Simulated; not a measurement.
Timings for CH3Si2: PBE, CCSD(T) and more

CH3Si2 has 6 atoms, and is taken here with a charge of +1 and with spin multiplicity 1. A run at the CCSD(T)/def2-TZVPP level (157 basis functions) needed 9.5 s, on 2 threads of an Arm Neoverse V2. Every run below took under ten seconds.

Neighbour distances: Si–Si 2.68 Å, Si–C 1.75 Å, Si–H 1.53 Å, C–H 1.08 Å. Single points, computed with an electronic-structure code. Settings: def2-TZVPP (157 functions). Each run used 2 threads of an Arm Neoverse V2.

Method     Energy (hartree)  Correlation energy (hartree)  HOMO–LUMO gap (eV)  Wall time  Notes
PBE-D4     −618.18600        –                             –                   1.2 s
r²SCAN-D4  −618.44345        –                             –                   2.8 s
B3LYP-D4   −618.57025        –                             –                   1.7 s
PBE0-D4    −618.22685        –                             3.94                1.6 s
ωB97M-V    −618.45239        –                             –                   5.5 s
CCSD(T)    −617.53628        −0.45153                      –                   9.5 s      11 frozen orbitals

On like hardware and at like settings, r²SCAN-D4 took about 2.3 times as long as PBE-D4, ωB97M-V about 4.6 times and CCSD(T) about 7.9 times.

The CCSD(T) run was launched with:
    dft run in.yaml --threads 2 --pin off --events-out ev --progress --plain --max-ram 4352MiB

Times are wall-clock times, each measured once on a shared host, where other jobs can slow it. The program was a development build of December 2026, and later builds may differ in speed. Unless noted, its times include a search for a lower state from other starts. Results belong to these settings; their convergence is not shown here.
